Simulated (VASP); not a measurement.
# The cost of calculations on Si8C8F4

The system is a slab of composition Si8C8F4. A run at the HSE06 level (20 atoms, 4×3×1 k mesh) finished in 57 min in VASP, on one NVIDIA H100 GPU and 4 MPI ranks on an AMD EPYC 7R13 (Zen 3).

Cell: 20 atoms, edges of 3.081, 4.357 and 26.283 Å, angles of 90°. Single points with forces, stress and fields on a grid, run with VASP 6.6.1. Settings: plane waves to 520 eV with PAW (C, F, Si); no spin polarisation.
- PBEsol (6×4×1 mesh): 15 min with 1 MPI rank on an Intel Xeon Platinum 8259CL (Cascade Lake); gap 1.45 eV, largest force 0.347 eV/Å
- HSE06 (4×3×1 mesh; PRECFOCK = Fast): 57 min on one NVIDIA H100 GPU and 4 MPI ranks on an AMD EPYC 7R13 (Zen 3); gap 2.57 eV, largest force 0.304 eV/Å

No cost ratio is given, since the runs differ in hardware and settings. The time of HSE06 includes a first step with PBE, which took 60 s. A busy host probably lengthened the run of HSE06.

Each step of the HSE06 run was launched with `mpirun -np 4 vasp_std > vasp.out`.

Each time is the wall time of a single run on a shared host, where other jobs can slow it. Other jobs may have used the GPU too. Gaps lie between the cell's highest filled and lowest empty level on the k mesh. The results hold for the settings shown, and need not be converged.
